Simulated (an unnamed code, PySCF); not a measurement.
# AsH4 at 21 levels of theory: results, times and hardware

AsH4 has 5 atoms, and is taken here with a charge of +1 and with spin multiplicity 1. A run at the CCSD(T)/def2-QZVPP level (209 basis functions) needed 22 s in the unnamed code, on 1 thread of an Arm Neoverse V2.

Neighbour distances: As–H 1.49 Å. The geometry need not be a minimum. Single points, run with the unnamed code. Each one ran with 1 thread of an Arm Neoverse V2.

| Method | Basis | Energy (hartree) | Correlation energy (hartree) | HOMO–LUMO gap (eV) | Wall time | Notes |
| --- | --- | --- | --- | --- | --- | --- |
| PBE | 6-31G (37 functions) | −2237.23249 | – | 10.73 | 0.54 s |  |
| B97M-V | 6-31G (37 functions) | −2237.16274 | – | – | 1.9 s |  |
| r²SCAN | 6-31G (37 functions) | −2237.55655 | – | – | 1.1 s |  |
| HF | def2-SVPD (70 functions) | −2235.95906 | – | 18.74 | 0.18 s | density fitting |
| B3LYP | 6-31G (37 functions) | −2237.62807 | – | – | 0.60 s |  |
| PBE0 | 6-31G (37 functions) | −2237.30551 | – | 13.22 | 0.63 s |  |
| ωB97M-V | 6-31G (37 functions) | −2237.43644 | – | 17.38 | 2.4 s |  |
| B2PLYP | 6-31G (37 functions) | −2237.13313 | – | – | 0.81 s | 14 frozen orbitals |
| MP2 | cc-pVDZ (47 functions) | −2255.75516 | −0.15037 | – | 0.93 s | no frozen orbitals; unrestricted; scalar-relativistic; also forces |
| RPA@PBE | 6-31G (37 functions) | −2235.99028 | −0.15014 | – | 0.72 s | 14 frozen orbitals |
| MRCISD+Q(2,2) | 6-31G (37 functions) | −2235.94524 | – | – | 0.75 s | frozen core |
| SC-NEVPT2(2,2) | 6-31G (37 functions) | −2235.92325 | – | – | 0.66 s | frozen core |
| CCSD(T) | 6-31G (37 functions) | −2235.94453 | −0.09236 | – | 0.33 s | 14 frozen orbitals |
| CCSD(T) | def2-QZVPP (209 functions) | −2236.47537 | −0.19134 | – | 22 s | 14 frozen orbitals |
| BCCD(T) | 6-31G (37 functions) | −2235.94453 | −0.09237 | – | 0.39 s | 14 frozen orbitals |
| CCSDT | 6-31G (37 functions) | −2235.94481 | −0.09263 | – | 4.4 s | 14 frozen orbitals; unrestricted; also forces |
| CCSDT(Q) | 6-31G (37 functions) | −2235.94483 | −0.09265 | – | 0.75 s | 14 frozen orbitals |
| CCSDTQ | 6-31G (37 functions) | −2235.94484 | −0.09266 | – | 5.5 s | 14 frozen orbitals |
| full CI | 6-31G (37 functions) | −2235.94484 | – | – | 47 s | 14 frozen orbitals |

With matching settings and hardware, ωB97M-V/6-31G took about 1.2 times as long as B97M-V/6-31G, CCSDTQ/6-31G about 2.8 times and full CI/6-31G about 24 times. No ratio to B97M-V/6-31G is drawn for the other higher levels, because of different settings or a very short run. CCSDTQ/6-31G lies 0.31 millihartree below CCSD(T)/6-31G.

Neighbour distances: As–H 1.49 Å. Single points, computed with PySCF 2.14.0. Settings: def2-TZVPP (104 functions); density fitting. Each one ran with 1 thread of an AMD EPYC 9R45 (Zen 5).

| Method | Energy (hartree) | HOMO–LUMO gap (eV) | Notes |
| --- | --- | --- | --- |
| PBE-D4 | −2237.61135 | 10.15 |  |
| r²SCAN-D4 | −2237.94566 | 11.13 |  |
| ωB97M-V | −2237.81270 | 16.55 |  |
| PBE-QIDH | −2237.31526 | – | 14 frozen orbitals |

The CCSD(T)/def2-QZVPP run was launched with `dft run in.yaml --threads 1 --pin off --events-out ev --progress --plain --max-ram 2393MiB`.

Each time is the wall time of a single run on a shared host, where other jobs can slow it. The times of the unnamed code are those of a development build of December 2026. Unless noted, its times include a search for a lower state from other starts. Results belong to these settings; their convergence is not shown here.
